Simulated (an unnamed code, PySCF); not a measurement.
# What r²SCAN and CCSD(T) cost for C5H3BrO2

C5H3BrO2 (SMILES O=C(Br)c1ccco1) has 11 atoms, and is taken here as neutral and with spin multiplicity 1. A run at the CCSD(T)/def2-SVP level (145 basis functions) finished in 35 s in the unnamed code, on 4 threads of an Arm Neoverse V2.

Neighbour distances: C–Br 2.01 Å, C–O 1.20 to 1.38 Å, C–C 1.38 to 1.45 Å, C–H 1.09 to 1.10 Å. Single points, computed with the unnamed code. Hardware for each run: 4 threads of an Arm Neoverse V2.

| Method | Basis | Energy (hartree) | Correlation energy (hartree) | Wall time | Notes |
| --- | --- | --- | --- | --- | --- |
| MP2 | def2-TZVPP (307 functions) | −2914.84279 | −1.52146 | 8.4 s | 16 frozen orbitals |
| CCSD(T) | def2-SVP (145 functions) | −2913.92526 | −1.31496 | 35 s | 16 frozen orbitals |

No ratio is drawn from the two times, since the runs differ in settings.

Another geometry was used too. Neighbour distances: C–Br 1.97 Å, C–O 1.19 to 1.35 Å, C–C 1.37 to 1.43 Å, C–H 1.07 Å. TDDFT calculation with polarisability, run with PySCF 2.14.0 (with in-house routines). Settings: def2-SVPD (211 functions); density fitting; PBE0 (6 singlets and 2 triplets). Result: lowest singlet excitation 4.23 eV, HOMO–LUMO gap 5.36 eV.

Neighbour distances: C–Br 1.97 Å, C–O 1.19 to 1.35 Å, C–C 1.37 to 1.43 Å, C–H 1.07 Å. Single point, run with the unnamed code. Settings: def2-SVP (145 functions); no search from other starts. r²SCAN-D4 took 1.7 s on 4 threads of an Arm Neoverse V2. Result: energy −2916.17064 hartree.

The CCSD(T)/def2-SVP run was launched with `dft run input.yaml --threads 4 --pin off --max-ram 7830MiB --events-out events.jsonl --progress --plain --runs-dir runs`.

Each time is the wall time of a single run on a host shared with other jobs, which makes it rough. The times of the unnamed code are those of a development build of December 2026. Unless noted, its times include a search for a lower state from other starts. Results belong to these settings; their convergence is not shown here.
